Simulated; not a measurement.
# What HF and r²SCAN cost for C2H3FZn

C2H3FZn (SMILES C=[C](F)[ZnH]) has 7 atoms, and is taken here as neutral and with spin multiplicity 1. A run at the r²SCAN-D4/def2-SVP level (88 basis functions) needed 3.3 s, on 2 threads of an AMD EPYC (Zen 3). Every run below took under ten seconds.

Neighbour distances include: Zn–C 1.96 Å, C–F 1.41 Å, C–C 1.32 Å, Zn–H 1.50 Å. Single points, run with an electronic-structure code. Hardware for each run: 2 threads of an AMD EPYC (Zen 3).

| Method | Basis | Energy (hartree) | Wall time | Notes |
| --- | --- | --- | --- | --- |
| r²SCAN-D4 | def2-SVP (88 functions) | −1956.68777 | 3.3 s | no search from other starts |
| HF | STO-3G (36 functions) | −1931.72331 | 4.8 s |  |

No cost ratio is given, since the runs differ in settings.

The r²SCAN-D4/def2-SVP run was launched with `dft run input.yaml --threads 2 --pin off --max-ram 4350MiB --events-out events.jsonl --progress --plain --runs-dir runs`.

Times are wall-clock times, each measured once on a host shared with other jobs, which makes it rough. The program was a development build of December 2026, and later builds may differ in speed. Unless noted, its times include a search for a lower state from other starts. The results hold for the settings shown, and need not be converged.
